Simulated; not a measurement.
# CH2BOSi at 2 levels of theory: results, times and hardware

CH2BOSi (SMILES [BH]OC#[SiH]) has 6 atoms, and is taken here as neutral and with spin multiplicity 2. A geometry optimisation at the PBE0-D4/def2-TZVP level (142 basis functions) needed 4.0 min, on 2 threads of an Arm Neoverse V2. Every run below took under five minutes.

Neighbour distances at the start include: Si–C 1.75 Å, C–O 1.28 Å, B–O 1.22 Å, Si–H 1.47 Å. Geometry optimisation, run with an electronic-structure code. Settings: def2-TZVP (142 functions); unrestricted. PBE0-D4 took 4.0 min on 2 threads of an Arm Neoverse V2. Result: energy −428.56719 hartree, dipole 0.98 D.

Neighbour distances at the start include: Si–C 1.68 Å, C–O 1.38 Å, B–O 1.32 Å, Si–H 1.51 Å. Geometry optimisation, computed with an electronic-structure code. Settings: def2-SVP (70 functions); unrestricted. PBE-D4 took 18 s on 2 threads of an AMD EPYC 7R43 (Zen 3). Result: energy −428.19697 hartree, dipole 1.40 D.

The PBE0-D4/def2-TZVP run was launched with `dft run in.yaml --threads 2 --pin off --events-out ev --progress --plain --max-ram 4352MiB`.

Times are wall-clock times, each measured once on a host shared with other jobs, which makes it rough. The program was a development build of December 2026, and later builds may differ in speed. Unless noted, its times include a search for a lower state from other starts. The results hold for the settings shown, and need not be converged.
